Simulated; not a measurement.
# Timings for SnBi2O5: PBE and r²SCAN

The system is a crystal of composition SnBi2O5. A run at the r²SCAN level (8 atoms, 10×10×10 k mesh) needed 49 s, on 1 thread of an Intel Xeon 6975P-C (Granite Rapids). Every run below took under a minute.

Starting cell: 8 atoms, space group I-4m2, edges of 8.710 Å, angles of 153.8°, 153.8° and 37.4°, 16.09 Å³ per atom. Relaxation of cell and atoms, computed with an electronic-structure code. Settings: plane waves to 420 eV with PAW; a 4×4×4 k mesh; no spin polarisation. PBE took 27 s on 1 thread of an Intel Xeon 6975P-C (Granite Rapids). Result: relaxed volume 15.35 Å³/atom, gap 0.76 eV.

Another cell: 8 atoms, space group I-4m2, edges of 8.962 Å, angles of 155.6°, 155.6° and 34.8°, 15.33 Å³ per atom. Single point with forces and stress, run with an electronic-structure code. Settings: plane waves to 500 eV with PAW; a 10×10×10 k mesh; no spin polarisation. r²SCAN took 49 s on 1 thread of an Intel Xeon 6975P-C (Granite Rapids). Result: gap 1.11 eV, pressure −5.1 GPa, largest force 0.251 eV/Å.

The r²SCAN run was launched with `dft run input.yaml --threads 1 --pin off --max-ram 2560MiB --backend cpu --events-out ev --progress --plain --runs-dir out`.

Each time is the wall time of a single run on a host shared with other jobs, which makes it rough. The times of the program are those of a development build of December 2026. Gaps are read on the k mesh, which can miss the band edges. The results hold for the settings shown, and need not be converged.
